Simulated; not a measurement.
# How long does CCSD(T) take for CHClSi?

CHClSi (SMILES [CH]=[Si-]Cl) has 4 atoms, and is taken here with a charge of −1 and with spin multiplicity 2. A run at the CCSD(T)/def2-SVPD level (79 basis functions) needed 28 s, on 1 thread of an AMD EPYC (Zen 3). Every run below took under a minute.

Neighbour distances: Si–Cl 2.29 Å, Si–C 1.71 Å, C–H 1.09 Å. Single points, run with an electronic-structure code. Settings: unrestricted. Hardware for each run: 1 thread of an AMD EPYC (Zen 3).
- PBE0 (def2-TZVPD, 135 functions; also forces): 22 s; energy −788.08873 hartree
- MP2 (def2-TZVPPD, 153 functions; 11 frozen orbitals): 33 s; energy −787.31388 hartree, correlation energy −0.42768 hartree
- CCSD(T) (def2-SVPD, 79 functions; 11 frozen orbitals): 28 s; energy −787.00098 hartree, correlation energy −0.40841 hartree

No ratio to PBE0/def2-TZVPD is drawn for MP2/def2-TZVPPD or CCSD(T)/def2-SVPD, since the runs differ in settings. ⟨S²⟩ of the unrestricted determinant reaches 1.10, against 0.75 for a pure spin state. The T1 diagnostic reaches 0.051, so coupled cluster is less dependable here than usual.

Another geometry was used too. Neighbour distances: Si–Cl 2.50 Å, Si–C 1.73 Å, C–H 1.10 Å. Single point, run with an electronic-structure code. Settings: def2-SVPD (79 functions); unrestricted; no search from other starts. r²SCAN-D4 took 6.9 s on 1 thread of an AMD EPYC (Zen 3). Result: energy −788.03456 hartree.

The CCSD(T)/def2-SVPD run was launched with `dft run input.yaml --threads 1 --pin off --max-ram 2610MiB --events-out events.jsonl --progress --plain --runs-dir runs`.

Times are wall-clock times, each measured once on a host shared with other jobs, which makes it rough. The times of the program are those of a development build of December 2026. Unless noted, its times include a search for a lower state from other starts. The results hold for the settings shown, and need not be converged.
